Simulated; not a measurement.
# What PBE and HSE06 cost for MgSi47O96

The system is a supercell of composition MgSi47O96 with a charge of −2 per cell. A run at the HSE06 level (144 atoms, 1×1×1 k mesh) needed 5.3 min, on 8 threads of an Intel Xeon Platinum 8488C (Sapphire Rapids), building on an earlier run.

Cell: 144 atoms, edges of 11.362, 14.372 and 14.189 Å, angles of 90°, 90° and 108.4°, 15.27 Å³ per atom. Single points with forces, computed with an electronic-structure code. Settings: a 1×1×1 k mesh; no spin polarisation. Hardware for each run: 8 threads of an Intel Xeon Platinum 8488C (Sapphire Rapids).
- PBE (plane waves to 420 eV with PAW (an earlier set); started from an earlier run): 9.0 s; gap 3.88 eV, largest force 0.026 eV/Å
- r²SCAN (plane waves to 500 eV with PAW (an earlier set)): 23 s; gap 4.43 eV, largest force 0.488 eV/Å
- HSE06 (plane waves to 420 eV with PAW (an earlier set); started from an earlier run; also populations and analysis of states): 5.3 min; gap 5.54 eV, largest force 0.629 eV/Å

No ratio to PBE is drawn for r²SCAN or HSE06, since the runs differ in settings. The gap is 1.66 eV wider with HSE06 than with PBE.

The HSE06 run was launched with `dft run input.yaml --threads 8 --pin off --max-ram 19783MiB --backend cpu --events-out ev --progress --plain --runs-dir out`.

Times are wall-clock times, each measured once on a host shared with other jobs, which makes it rough. The program was a development build of December 2026, and later builds may differ in speed. Gaps lie between the cell's highest filled and lowest empty level on the k mesh. The results hold for the settings shown, and need not be converged.
